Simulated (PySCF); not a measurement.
# The cost of calculations on C6H12F2

C6H12F2 (SMILES CCCCC(C)(F)F) has 20 atoms, and is taken here as neutral and with spin multiplicity 1. A run at the B3LYP/def2-SVPD level (262 basis functions) needed 60 s in PySCF, on 1 thread of an Intel Xeon at 2.5 GHz.

Neighbour distances: C–F 1.37 Å, C–C 1.51 to 1.52 Å, C–H 1.10 Å. NMR calculation, run with PySCF 2.14.0 (with in-house routines). Settings: pcSseg-1 (196 functions); density fitting; continuum solvent, chloroform. PBE0 took 79 s on 1 thread of an Intel Xeon at 2.5 GHz. Result: mean C shielding 141.2 ppm, mean H shielding 29.91 ppm, HOMO–LUMO gap 10.58 eV.

The geometry is the same as above. Single point, computed with PySCF 2.14.0 (with in-house routines). Settings: def2-SVPD (262 functions); density fitting; continuum solvent, chloroform. B3LYP took 60 s on 1 thread of an Intel Xeon at 2.5 GHz. Result: energy −435.28582 hartree, HOMO–LUMO gap 9.31 eV, dipole 2.75 D.

Times are wall-clock times, each measured once on a shared host, where other jobs can slow it. Results belong to these settings; their convergence is not shown here.
